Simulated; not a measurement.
# How long does r²SCAN take for CdGeO3?

The system is a crystal of composition CdGeO3. A relaxation of cell and atoms at the r²SCAN+rVV10 level (10 atoms, 6×6×6 k mesh) finished in 47 s, on 4 threads of an Intel Xeon at 2.7 GHz. Every run below took under a minute.

Starting cell: 10 atoms, space group P6_3/mmc, edges of 5.204, 5.204 and 4.953 Å, angles of 90°, 90° and 120°, 11.62 Å³ per atom. Relaxation of cell and atoms, run with an electronic-structure code. Settings: plane waves to 500 eV with PAW; a 6×6×6 k mesh; no spin polarisation. r²SCAN+rVV10 took 47 s on 4 threads of an Intel Xeon at 2.7 GHz. Result: relaxed volume 11.43 Å³/atom, gap 0.68 eV.

Starting cell: 10 atoms, space group P6_3/mmc, edges of 5.361, 5.361 and 4.775 Å, angles of 90°, 90° and 120°, 11.88 Å³ per atom. Relaxation of cell and atoms, computed with an electronic-structure code. Settings: plane waves to 420 eV with PAW; a 6×6×6 k mesh; no spin polarisation. PBEsol took 32 s on 4 threads of an Intel Xeon at 2.7 GHz. Result: relaxed volume 11.62 Å³/atom, no gap.

The r²SCAN+rVV10 run was launched with `dft run input.yaml --threads 4 --pin off --max-ram 4608MiB --backend cpu --events-out ev --progress --plain --runs-dir out`.

Times are wall-clock times, each measured once on a host shared with other jobs, which makes it rough. The program was a development build of December 2026, and later builds may differ in speed. Gaps are read on the k mesh, which can miss the band edges. The results hold for the settings shown, and need not be converged.
